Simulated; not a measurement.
# The cost of calculations on SiH2Cl

SiH2Cl has 4 atoms, and is taken here as neutral and with spin multiplicity 2. A run at the CCSD(T)/def2-TZVPP level (112 basis functions) finished in 12 s, on 2 threads of an Arm Neoverse V1. Every run below took under a minute.

Neighbour distances: Si–Cl 2.08 Å, H–H 0.76 Å. No bond of normal length joins SiCl and H2, which come within 2.42 Å. Single points, computed with an electronic-structure code. Settings: def2-TZVPP (112 functions); unrestricted. Hardware for each run: 2 threads of an Arm Neoverse V1.

| Method | Energy (hartree) | Correlation energy (hartree) | Wall time | Notes |
| --- | --- | --- | --- | --- |
| PBE-D4 | −750.52154 | – | 2.2 s |  |
| r²SCAN-D4 | −750.79656 | – | 5.5 s |  |
| B3LYP-D4 | −750.90255 | – | 2.4 s |  |
| PBE0-D4 | −750.58298 | – | 2.4 s |  |
| ωB97M-V | −750.80701 | – | 16 s |  |
| CCSD(T) | −749.91749 | −0.34891 | 12 s | 10 frozen orbitals |

No ratio to PBE-D4 is drawn for the higher levels, because of different settings or searches for a lower state.

The CCSD(T) run was launched with `dft run in.yaml --threads 2 --pin off --events-out ev --progress --plain --max-ram 4352MiB`.

Times are wall-clock times, each measured once on a shared host, where other jobs can slow it. The program was a development build of December 2026, and later builds may differ in speed. Unless noted, its times include a search for a lower state from other starts. The results hold for the settings shown, and need not be converged.
